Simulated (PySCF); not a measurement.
The cost of calculations on C4H5F3OS

C4H5F3OS (SMILES CSC=COC(F)(F)F) has 14 atoms, and is taken here as neutral and with spin multiplicity 1. An NMR calculation at the PBE0/pcSseg-1 level (185 basis functions) took 24 s in PySCF, on 1 thread of an Intel Xeon Platinum 8488C (Sapphire Rapids). Every run below took under a minute.

Neighbour distances include: C–S 1.74 to 1.82 Å, C–F 1.32 to 1.35 Å, C–O 1.32 to 1.41 Å, C–C 1.33 Å. NMR calculations with field gradients, computed with PySCF 2.14.0 (with in-house routines). Settings: density fitting.

Method  Basis                     Mean C shielding (ppm)  Mean H shielding (ppm)  HOMO–LUMO gap (eV)  Wall time  Hardware                                               Notes
BP86    MINI (54 functions)       136.0                   27.08                   4.30                33 s       1 thread, Arm Neoverse N1                              also a triplet excitation and fields on a grid
PBE0    pcSseg-1 (185 functions)  83.6                    27.95                   6.31                24 s       1 thread, Intel Xeon Platinum 8488C (Sapphire Rapids)

No cost ratio is given, since the runs differ in hardware and settings.

Times are wall-clock times, each measured once on a host shared with other jobs, which makes it rough. The results hold for the settings shown, and need not be converged.
